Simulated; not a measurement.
Timings for Nb16N: LDA, r²SCAN and more

The system is a supercell of composition Nb16N. A run at the r²SCAN level (17 atoms, 3×3×3 k mesh) took 10 s, on 8 threads of an Intel Xeon 6975P-C (Granite Rapids). Every run below took under a minute.

Cell: 17 atoms, edges of 6.617 Å, angles of 90°, 17.04 Å³ per atom. Single points with forces, run with an electronic-structure code. Settings: a 3×3×3 k mesh; no spin polarisation. Hardware for each run: 8 threads of an Intel Xeon 6975P-C (Granite Rapids).

Method  Basis                         Gap (eV)  Largest force (eV/Å)  Wall time
LDA     PAW (an earlier set), 420 eV  none      0.132                 4.2 s
PBEsol  PAW (an earlier set), 420 eV  none      0.093                 4.3 s
r²SCAN  PAW (an earlier set), 500 eV  none      0.024                 10 s

No ratio to LDA is drawn for r²SCAN, since the runs differ in settings.

The r²SCAN run was launched with:
    dft run input.yaml --threads 8 --pin off --max-ram 18841MiB --backend cpu --events-out ev --progress --plain --runs-dir out

Each time is the wall time of a single run on a shared host, where other jobs can slow it. The program was a development build of December 2026, and later builds may differ in speed. Results belong to these settings; their convergence is not shown here.
